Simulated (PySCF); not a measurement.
# What ωB97X-D and PBE0 cost for C7H10NO

C7H10NO (SMILES COc1cccc([NH3+])c1) has 19 atoms, and is taken here with a charge of +1 and with spin multiplicity 1. An NMR calculation at the PBE0/pcSseg-1 level (203 basis functions) took 32 s in PySCF, on 1 thread of an Arm Neoverse V1. Every run below took under five minutes.

Neighbour distances include: C–O 1.33 to 1.41 Å, C–N 1.48 Å, C–C 1.38 to 1.41 Å, N–H 1.03 Å. TDDFT calculation with polarisability, run with PySCF 2.14.0 (with in-house routines). Settings: def2-SVPD (263 functions); density fitting; continuum solvent, chloroform. ωB97X-D (6 singlets) took 60 s on 1 thread of an Arm Neoverse V1. Result: lowest singlet excitation 5.02 eV, HOMO–LUMO gap 9.43 eV.

The geometry is the same as above. NMR calculation with field gradients, computed with PySCF 2.14.0 (with in-house routines). Settings: pcSseg-1 (203 functions); density fitting; continuum solvent, chloroform. PBE0 took 32 s on 1 thread of an Arm Neoverse V1. Result: mean C shielding 63.6 ppm, mean H shielding 25.20 ppm, HOMO–LUMO gap 5.96 eV.

Each time is the wall time of a single run on a host shared with other jobs, which makes it rough. Results belong to these settings; their convergence is not shown here.
